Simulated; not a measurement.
# How long does CCSD(T) take for CH6BO?

CH6BO has 9 atoms, and is taken here with a charge of +1 and with spin multiplicity 1. A run at the CCSD(T)/def2-TZVPP level (177 basis functions) took 25 s, on 2 threads of an Arm Neoverse V1. Every run below took under a minute.

Neighbour distances include: B–O 1.46 Å, B–C 1.52 Å, O–H 0.97 Å, C–H 1.09 to 1.10 Å. Single points, run with an electronic-structure code. Settings: def2-TZVPP (177 functions). Each run used 2 threads of an Arm Neoverse V1.
- PBE-D4: 1.4 s; energy −141.40126 hartree
- r²SCAN-D4: 2.7 s; energy −141.50529 hartree
- B3LYP-D4: 2.0 s; energy −141.60437 hartree
- PBE0-D4: 1.8 s; energy −141.42063 hartree, HOMO–LUMO gap 9.28 eV
- ωB97M-V: 6.0 s; energy −141.51723 hartree
- CCSD(T) (3 frozen orbitals): 25 s; energy −141.29973 hartree, correlation energy −0.56342 hartree

With matching settings and hardware, r²SCAN-D4 took about 1.8 times as long as PBE-D4, ωB97M-V about 4.1 times and CCSD(T) about 17 times.

The CCSD(T) run was launched with `dft run in.yaml --threads 2 --pin off --events-out ev --progress --plain --max-ram 4352MiB`.

Times are wall-clock times, each measured once on a shared host, where other jobs can slow it. The program was a development build of December 2026, and later builds may differ in speed. Unless noted, its times include a search for a lower state from other starts. Results belong to these settings; their convergence is not shown here.
